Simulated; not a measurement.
# Timings for C2H8AlClO: r²SCAN, CCSD(T) and more

C2H8AlClO (SMILES C[OH+][AlH-]([CH3])[Cl]) has 13 atoms, and is taken here as neutral and with spin multiplicity 1. A run at the CCSD(T)/def2-SVP level (118 basis functions) took 14 s, on 2 threads of an Arm Neoverse V1.

Neighbour distances include: Al–Cl 2.18 Å, Al–O 1.99 Å, Al–C 1.95 Å, C–O 1.42 Å. Single points, run with an electronic-structure code. Each run used 2 threads of an Arm Neoverse V1.
- MP2 (def2-TZVPP, 289 functions; 13 frozen orbitals): 8.1 s; energy −857.73752 hartree, correlation energy −0.88209 hartree
- CCSD(T) (def2-SVP, 118 functions; 13 frozen orbitals): 14 s; energy −857.20012 hartree, correlation energy −0.76509 hartree

No ratio is drawn from the two times, since the runs differ in settings.

Another geometry was used too. Neighbour distances include: Al–Cl 2.06 Å, Al–O 1.94 Å, Al–C 2.00 Å, C–O 1.42 Å. Single point, computed with an electronic-structure code. Settings: def2-SVP (118 functions); no search from other starts. r²SCAN-D4 took 2.5 s on 2 threads of an Arm Neoverse V1. Result: energy −858.48135 hartree, HOMO–LUMO gap 6.15 eV.

The CCSD(T)/def2-SVP run was launched with `dft run input.yaml --threads 2 --pin off --max-ram 5220MiB --events-out events.jsonl --progress --plain --runs-dir runs`.

Each time is the wall time of a single run on a shared host, where other jobs can slow it. The times of the program are those of a development build of December 2026. Unless noted, its times include a search for a lower state from other starts. The results hold for the settings shown, and need not be converged.
